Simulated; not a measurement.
# C4H6ClN: results and run times by method

C4H6ClN (SMILES CC(Cl)CC#N) has 12 atoms, and is taken here as neutral and with spin multiplicity 3, which need not be its ground state. A run at the PBE0/def2-SVPD level (175 basis functions) took 64 s, on 2 threads of an Intel Xeon at 2.5 GHz (Skylake/Cascade Lake).

Neighbour distances: C–Cl 1.82 Å, C–N 1.16 Å, C–C 1.46 to 1.54 Å, C–H 1.10 Å. Single point, run with an electronic-structure code. Settings: def2-SVPD (175 functions); unrestricted. PBE0 took 64 s on 2 threads of an Intel Xeon at 2.5 GHz (Skylake/Cascade Lake). Result: energy −670.05876 hartree.

Another geometry was used too. Neighbour distances: C–Cl 1.80 Å, C–N 1.14 Å, C–C 1.44 to 1.53 Å, C–H 1.09 Å. Single point, computed with an electronic-structure code. Settings: def2-SVP (118 functions); unrestricted; no search from other starts. r²SCAN-D4 took 14 s on 2 threads of an Intel Xeon at 2.5 GHz (Skylake/Cascade Lake). Result: energy −670.28030 hartree.

The PBE0/def2-SVPD run was launched with `dft run input.yaml --threads 2 --pin off --max-ram 5220MiB --events-out events.jsonl --progress --plain --runs-dir runs`.

Each time is the wall time of a single run on a host shared with other jobs, which makes it rough. The program was a development build of December 2026, and later builds may differ in speed. Unless noted, its times include a search for a lower state from other starts. The results hold for the settings shown, and need not be converged.
